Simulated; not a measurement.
# What PBE and CCSD(T) cost for H2S5

H2S5 has 7 atoms, and is taken here as neutral and with spin multiplicity 1. A run at the CCSD(T)/def2-TZVP level (197 basis functions) finished in 48 s, on 4 threads of an Arm Neoverse V2, building on an earlier run.

Neighbour distances: S–S 2.09 to 2.10 Å, S–H 1.37 Å. Single points, computed with an electronic-structure code. Settings: no search from other starts. Each run used 4 threads of an Arm Neoverse V2.

| Method | Basis | Energy (hartree) | Correlation energy (hartree) | HOMO–LUMO gap (eV) | Wall time | Notes |
| --- | --- | --- | --- | --- | --- | --- |
| LDA | def2-TZVP (197 functions) | −1985.42428 | – | 3.38 | 1.1 s | started from an earlier run |
| PBE-D4 | def2-TZVP (197 functions) | −1991.43014 | – | 3.47 | 1.8 s | started from an earlier run |
| r²SCAN-D4 | def2-TZVP (197 functions) | −1992.12522 | – | 3.84 | 4.2 s | started from an earlier run |
| HF | def2-TZVP (197 functions) | −1988.88218 | – | 11.88 | 2.2 s | started from an earlier run |
| B3LYP-D4 | 6-31G (69 functions) | −1992.00179 | – | 4.74 | 0.85 s |  |
| CAM-B3LYP-D4 | def2-TZVP (197 functions) | −1992.30376 | – | 7.89 | 3.5 s | started from an earlier run |
| ωB97M-V | def2-TZVP (197 functions) | −1992.14431 | – | 9.65 | 9.0 s | started from an earlier run |
| B2PLYP | def2-TZVP (197 functions) | −1991.60938 | – | – | 4.6 s | 25 frozen orbitals; started from an earlier run |
| RPA@PBE | def2-TZVP (197 functions) | −1990.24713 | −1.44897 | – | 3.5 s | 25 frozen orbitals; started from an earlier run |
| CCSD(T) | def2-TZVP (197 functions) | −1989.86024 | −0.97805 | – | 48 s | 25 frozen orbitals; started from an earlier run |

No ratio to PBE-D4/def2-TZVP is drawn for the higher levels, because of different settings or a start from an earlier run.

The CCSD(T)/def2-TZVP run was launched with `dft run in.yaml --threads 4 --pin off --events-out ev --progress --plain --max-ram 3916MiB`.

Each time is the wall time of a single run on a shared host, where other jobs can slow it. The times of the program are those of a development build of December 2026. Results belong to these settings; their convergence is not shown here.
